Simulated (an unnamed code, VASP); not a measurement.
# What PBE and HSE06 cost for BeCAs2

The system is a crystal of composition BeCAs2. A run at the HSE06 level (4 atoms, 6×6×4 k mesh) needed 38 min in VASP, with 1 MPI rank on an AMD EPYC (Zen 5).

Cell: 4 atoms, space group P-4m2, edges of 3.425, 3.425 and 4.897 Å, angles of 90°, 14.36 Å³ per atom. Single points with forces and stress, computed with VASP 6.6.1. Settings: a 6×6×4 k mesh; no spin polarisation.

| Method | Basis | Gap (eV) | Pressure (GPa) | Largest force (eV/Å) | Wall time | Hardware |
| --- | --- | --- | --- | --- | --- | --- |
| LDA | PAW (As, Be, C), 520 eV | none | −3.6 | 0.004 | 9.6 s | 1 MPI rank, Intel Xeon Platinum 8481C (Sapphire Rapids) |
| PBE | PAW (As, Be, C), 600 eV | none | 2.5 | 0.084 | 27 s | 1 MPI rank, Intel Xeon |
| r²SCAN | PAW (As, Be, C), 520 eV | none | 0.3 | 0.043 | 39 s | 1 MPI rank, Intel Xeon Platinum 8481C (Sapphire Rapids) |
| HSE06 | PAW (As, Be, C), 520 eV | none | −1.6 | 0.088 | 38 min | 1 MPI rank, AMD EPYC (Zen 5) |

At the same numerical settings on the same kind of machine, r²SCAN took about 4.1 times as long as LDA. No ratio to LDA is drawn for HSE06, since the runs differ in hardware. The times of r²SCAN and HSE06 include a first step with PBE, which took 9.3 s and 18 s.

Starting cell: 4 atoms, space group P-4m2, edges of 3.409, 3.409 and 4.880 Å, angles of 90°, 14.18 Å³ per atom. Relaxation of cell and atoms, computed with the unnamed code. Settings: plane waves to 500 eV with PAW; a 6×6×6 k mesh; no spin polarisation; r²SCAN+rVV10 on 2 threads of an Intel Xeon Platinum 8488C (Sapphire Rapids). Result: relaxed volume 14.25 Å³/atom, no gap.

Each step of the HSE06 run was launched with `mpirun -np 1 vasp_std > vasp.out`.

Each time is the wall time of a single run on a shared host, where other jobs can slow it. Results belong to these settings; their convergence is not shown here.
